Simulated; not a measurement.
# CuTe2 at 4 levels of theory: results, times and hardware

CuTe2 has 3 atoms, and is taken here with a charge of −1 and with spin multiplicity 1. A run at the PBE0-D4/def2-TZVPD level (166 basis functions) took 7.0 s, on 2 threads of an Arm Neoverse V2, building on an earlier run. Every run below took under ten seconds.

Neighbour distances: Te–Te 2.82 Å, Cu–Te 2.46 Å. Single points, run with an electronic-structure code. Settings: no search from other starts; core potential. Hardware for each run: 2 threads of an Arm Neoverse V2.

| Method | Basis | Energy (hartree) | HOMO–LUMO gap (eV) | Wall time | Notes |
| --- | --- | --- | --- | --- | --- |
| PBE-D4 | def2-TZVPD (166 functions) | −2176.47277 | 0.67 | 3.5 s | started from an earlier run |
| r²SCAN-D4 | def2-TZVPD (166 functions) | −2176.91671 | 1.00 | 8.0 s | started from an earlier run |
| B3LYP-D4 | def2-TZVP (145 functions) | −2176.94667 | – | 3.8 s |  |
| PBE0-D4 | def2-TZVPD (166 functions) | −2176.50007 | 2.22 | 7.0 s | started from an earlier run |

No ratio to PBE-D4/def2-TZVPD is drawn for r²SCAN-D4/def2-TZVPD, B3LYP-D4/def2-TZVP or PBE0-D4/def2-TZVPD, because of different settings or a start from an earlier run. The highest filled level lies above zero in at least one run, where the extra charge is then held only by the finite basis.

The PBE0-D4/def2-TZVPD run was launched with `dft run in.yaml --threads 2 --pin off --events-out ev --progress --plain --max-ram 4352MiB`.

Times are wall-clock times, each measured once on a shared host, where other jobs can slow it. The times of the program are those of a development build of December 2026. Results belong to these settings; their convergence is not shown here.
